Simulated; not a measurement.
# Timings for Si3H6: PBE, CCSD(T) and more

Si3H6 has 9 atoms, and is taken here as neutral and with spin multiplicity 1. A run at the CCSD(T)/def2-TZVPP level (210 basis functions) took 70 s, on 2 threads of an Arm Neoverse N1. Every run below took under five minutes.

Neighbour distances: Si–Si 2.23 to 2.57 Å, Si–H 1.48 to 1.53 Å. Single points, computed with an electronic-structure code. Each run used 2 threads of an Arm Neoverse N1.

| Method | Basis | Energy (hartree) | Correlation energy (hartree) | HOMO–LUMO gap (eV) | Wall time | Notes |
| --- | --- | --- | --- | --- | --- | --- |
| BLYP-D4 | def2-TZVPP (210 functions) | −872.03314 | – | – | 4.3 s |  |
| PBE-D4 | def2-TZVPP (210 functions) | −871.58896 | – | – | 4.0 s |  |
| B97M-V | def2-TZVPP (210 functions) | −871.81958 | – | – | 19 s |  |
| r²SCAN-D4 | def2-TZVPP (210 functions) | −871.95389 | – | – | 9.0 s |  |
| B3LYP-D4 | def2-TZVPP (210 functions) | −872.11387 | – | – | 5.5 s |  |
| PBE0-D4 | def2-TZVPP (210 functions) | −871.67216 | – | 4.65 | 6.0 s |  |
| ωB97M-V | def2-TZVPP (210 functions) | −871.94947 | – | – | 19 s |  |
| PBE-QIDH | def2-TZVPP (210 functions) | −871.40043 | – | – | 11 s | 15 frozen orbitals |
| MP2 | def2-QZVPP (390 functions) | −870.65893 | −0.40957 | – | 34 s | 15 frozen orbitals |
| RPA@PBE | def2-TZVPP (210 functions) | −870.93057 | −0.75715 | – | 8.5 s | 15 frozen orbitals |
| CCSD(T) | def2-TZVPP (210 functions) | −870.68245 | −0.45913 | – | 70 s | 15 frozen orbitals |

On like hardware and at like settings, PBE-QIDH/def2-TZVPP took about 2.7 times as long as PBE-D4/def2-TZVPP, RPA@PBE/def2-TZVPP about 2.1 times and CCSD(T)/def2-TZVPP about 18 times. No ratio to PBE-D4/def2-TZVPP is drawn for MP2/def2-QZVPP, since the runs differ in settings.

The CCSD(T)/def2-TZVPP run was launched with `dft run in.yaml --threads 2 --pin off --events-out ev --progress --plain --max-ram 4352MiB`.

Times are wall-clock times, each measured once on a shared host, where other jobs can slow it. The program was a development build of December 2026, and later builds may differ in speed. Unless noted, its times include a search for a lower state from other starts. The results hold for the settings shown, and need not be converged.
